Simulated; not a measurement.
# The cost of calculations on CH8Si3

CH8Si3 has 12 atoms, and is taken here as neutral and with spin multiplicity 1. A run at the r²SCAN-D4/def2-SVP level (108 basis functions) finished in 2.2 s, on 2 threads of an Arm Neoverse V2.

Neighbour distances: Si–Si 2.35 to 2.38 Å, Si–C 1.77 Å, Si–H 1.48 Å, C–H 1.08 Å. No bond of normal length joins CH6Si3, H and H, which come within 0.78 Å. Single points, computed with an electronic-structure code. Each run used 2 threads of an Arm Neoverse V2.

| Method | Basis | Energy (hartree) | Wall time | Notes |
| --- | --- | --- | --- | --- |
| r²SCAN-D4 | def2-SVP (108 functions) | −910.85511 | 2.2 s | no search from other starts |
| HF | STO-3G (40 functions) | −898.64235 | 0.16 s |  |

No ratio is drawn from the two times, since the runs differ in settings.

The r²SCAN-D4/def2-SVP run was launched with `dft run input.yaml --threads 2 --pin off --max-ram 4350MiB --events-out events.jsonl --progress --plain --runs-dir runs`.

Times are wall-clock times, each measured once on a host shared with other jobs, which makes it rough. The program was a development build of December 2026, and later builds may differ in speed. Unless noted, its times include a search for a lower state from other starts. The results hold for the settings shown, and need not be converged.
